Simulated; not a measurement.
# Timings for WO3Br: PBE, PBE0 and more

WO3Br has 5 atoms, and is taken here with a charge of −1 and with spin multiplicity 3, which need not be its ground state. A run at the PBE0-D4/def2-TZVPD level (220 basis functions) needed 33 s, on 4 threads of an Arm Neoverse V1.

Neighbour distances: W–Br 2.54 Å, W–O 1.75 Å. Single points, run with an electronic-structure code. Settings: def2-TZVPD (220 functions); unrestricted; no search from other starts; core potential. Each one ran with 4 threads of an Arm Neoverse V1.

| Method | Energy (hartree) | Wall time | Notes |
| --- | --- | --- | --- |
| PBE-D4 | −2866.63811 | 19 s | started from an earlier run |
| r²SCAN-D4 | −2867.11100 | 35 s | started from an earlier run |
| PBE0-D4 | −2866.63250 | 33 s |  |

No ratio to PBE-D4 is drawn for r²SCAN-D4 or PBE0-D4, because of different settings or a start from an earlier run. The highest filled level lies above zero in at least one run, where the extra charge is then held only by the finite basis.

The PBE0-D4 run was launched with `dft run in.yaml --threads 4 --pin off --events-out ev --progress --plain --max-ram 3916MiB`.

Each time is the wall time of a single run on a host shared with other jobs, which makes it rough. The program was a development build of December 2026, and later builds may differ in speed. Results belong to these settings; their convergence is not shown here.
